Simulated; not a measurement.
# C7H6N2: results and run times by method

C7H6N2 (SMILES C#Cc1cnc(C)cn1) has 15 atoms, and is taken here as neutral and with spin multiplicity 1. A run at the CCSD(T)/def2-SVP level (156 basis functions) finished in 3.4 min, on 2 threads of an Intel Xeon at 2.5 GHz (Skylake/Cascade Lake). Every run below took under five minutes.

Neighbour distances: C–N 1.32 to 1.34 Å, C–C 1.21 to 1.50 Å, C–H 1.07 to 1.10 Å. Single points, computed with an electronic-structure code. Hardware for each run: 2 threads of an Intel Xeon at 2.5 GHz (Skylake/Cascade Lake).

| Method | Basis | Energy (hartree) | Correlation energy (hartree) | Wall time | Notes |
| --- | --- | --- | --- | --- | --- |
| MP2 | def2-TZVPP (363 functions) | −379.01123 | −1.48240 | 76 s | 9 frozen orbitals |
| CCSD(T) | def2-SVP (156 functions) | −378.42719 | −1.31868 | 3.4 min | 9 frozen orbitals |

No ratio is drawn from the two times, since the runs differ in settings.

Another geometry was used too. Neighbour distances: C–N 1.32 to 1.34 Å, C–C 1.20 to 1.49 Å, C–H 1.05 to 1.09 Å. Single point, run with an electronic-structure code. Settings: def2-SVP (156 functions); no search from other starts. r²SCAN-D4 took 9.3 s on 2 threads of an Intel Xeon at 2.5 GHz (Skylake/Cascade Lake). Result: energy −379.28006 hartree, HOMO–LUMO gap 3.62 eV.

The CCSD(T)/def2-SVP run was launched with `dft run input.yaml --threads 2 --pin off --max-ram 5220MiB --events-out events.jsonl --progress --plain --runs-dir runs`.

Each time is the wall time of a single run on a host shared with other jobs, which makes it rough. The times of the program are those of a development build of December 2026. Unless noted, its times include a search for a lower state from other starts. The results hold for the settings shown, and need not be converged.
